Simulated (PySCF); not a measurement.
# C3H5F3O: results and run times by method

C3H5F3O (SMILES CCOC(F)(F)F) has 12 atoms, and is taken here as neutral and with spin multiplicity 1. An NMR calculation at the PBE0/pcSseg-1 level (144 basis functions) took 12 s in PySCF, on 1 thread of an AMD EPYC 7B13 (Zen 3). Every run below took under a minute.

Neighbour distances: C–F 1.33 to 1.35 Å, C–O 1.31 to 1.45 Å, C–C 1.52 Å, C–H 1.09 to 1.10 Å. NMR calculations, computed with PySCF 2.14.0 (with in-house routines). Settings: density fitting.
- B97-2 (6-311G**, 156 functions; continuum solvent, acetone): 14 s on 1 thread of an Intel Xeon Platinum 8488C (Sapphire Rapids); mean C shielding 120.1 ppm, mean H shielding 29.52 ppm, HOMO–LUMO gap 10.79 eV
- PBE0 (pcSseg-1, 144 functions; also field gradients): 12 s on 1 thread of an AMD EPYC 7B13 (Zen 3); mean C shielding 115.5 ppm, mean H shielding 29.14 ppm, HOMO–LUMO gap 10.89 eV

No cost ratio is given, since the runs differ in hardware and settings.

Times are wall-clock times, each measured once on a shared host, where other jobs can slow it. Results belong to these settings; their convergence is not shown here.
